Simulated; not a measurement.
C2H7B2N: results and run times by method

C2H7B2N (SMILES BC1BNC1) has 12 atoms, and is taken here as neutral and with spin multiplicity 1. A run at the CCSD(T)/def2-TZVPP level (253 basis functions) took 2.0 min, on 4 threads of an Arm Neoverse V1. Every run below took under five minutes.

Neighbour distances include: C–N 1.46 Å, C–C 1.54 Å, B–N 1.39 Å, B–C 1.51 to 1.64 Å. Single points, computed with an electronic-structure code. Each one ran with 4 threads of an Arm Neoverse V1.

Method     Basis                       Energy (hartree)  Correlation energy (hartree)  HOMO–LUMO gap (eV)  Dipole (D)  Wall time  Notes
BLYP-D4    def2-TZVPP (253 functions)  −184.85545        –                             4.84                –           2.1 s
revPBE-D4  def2-TZVPP (253 functions)  −184.90154        –                             4.87                –           1.9 s
B97M-V     def2-TZVPP (253 functions)  −184.94655        –                             5.35                –           9.0 s
r²SCAN-D4  def2-TZVPP (253 functions)  −184.81426        –                             5.34                2.47        4.4 s      also forces
BHLYP-D4   def2-TZVPP (253 functions)  −184.83307        –                             9.18                –           2.5 s
HSE06-D4   def2-TZVPP (253 functions)  −184.69114        –                             6.24                –           2.5 s
PBE0-D4    def2-TZVPP (253 functions)  −184.70332        –                             7.02                –           2.5 s
PBE-QIDH   def2-TZVPP (253 functions)  −184.66810        –                             –                   –           4.9 s      5 frozen orbitals
MP2        def2-QZVPP (495 functions)  −184.48731        −0.79415                      –                   –           22 s       5 frozen orbitals
RPA@PBE    def2-TZVPP (253 functions)  −184.89759        −1.26092                      –                   –           5.5 s      5 frozen orbitals
CCSD(T)    def2-TZVPP (253 functions)  −184.50696        −0.82254                      –                   –           2.0 min    5 frozen orbitals

At the same numerical settings on the same kind of machine, PBE-QIDH/def2-TZVPP took about 2.3 times as long as BLYP-D4/def2-TZVPP, RPA@PBE/def2-TZVPP about 2.6 times and CCSD(T)/def2-TZVPP about 55 times. No ratio to BLYP-D4/def2-TZVPP is drawn for r²SCAN-D4/def2-TZVPP or MP2/def2-QZVPP, since the runs differ in settings.

The CCSD(T)/def2-TZVPP run was launched with:
    dft run in.yaml --threads 4 --pin off --events-out ev --progress --plain --max-ram 10444MiB

Each time is the wall time of a single run on a host shared with other jobs, which makes it rough. The times of the program are those of a development build of December 2026. Unless noted, its times include a search for a lower state from other starts. The results hold for the settings shown, and need not be converged.
